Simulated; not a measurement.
# C4H11BO: results and run times by method

C4H11BO (SMILES BC(CC)OC) has 17 atoms, and is taken here as neutral and with spin multiplicity 1. A run at the CCSD(T)/def2-SVP level (139 basis functions) took 34 s, on 2 threads of an Intel Xeon Platinum 8259CL (Cascade Lake).

Neighbour distances include: C–O 1.40 to 1.42 Å, C–C 1.53 to 1.54 Å, B–C 1.57 Å, C–H 1.10 to 1.12 Å. Single points, computed with an electronic-structure code. Each run used 2 threads of an Intel Xeon Platinum 8259CL (Cascade Lake).
- MP2 (def2-TZVPP, 340 functions; 6 frozen orbitals): 16 s; energy −258.51810 hartree, correlation energy −1.03894 hartree
- CCSD(T) (def2-SVP, 139 functions; 6 frozen orbitals): 34 s; energy −258.13372 hartree, correlation energy −0.94286 hartree

No cost ratio is given, since the runs differ in settings.

Another geometry was used too. Neighbour distances include: C–O 1.40 to 1.43 Å, C–C 1.52 to 1.55 Å, B–C 1.58 Å, C–H 1.09 to 1.11 Å. Single point, computed with an electronic-structure code. Settings: def2-SVP (139 functions); no search from other starts. r²SCAN-D4 took 2.9 s on 2 threads of an Intel Xeon Platinum 8259CL (Cascade Lake). Result: energy −258.71709 hartree, HOMO–LUMO gap 3.58 eV.

The CCSD(T)/def2-SVP run was launched with `dft run input.yaml --threads 2 --pin off --max-ram 5220MiB --events-out events.jsonl --progress --plain --runs-dir runs`.

Times are wall-clock times, each measured once on a host shared with other jobs, which makes it rough. The program was a development build of December 2026, and later builds may differ in speed. Unless noted, its times include a search for a lower state from other starts. The results hold for the settings shown, and need not be converged.
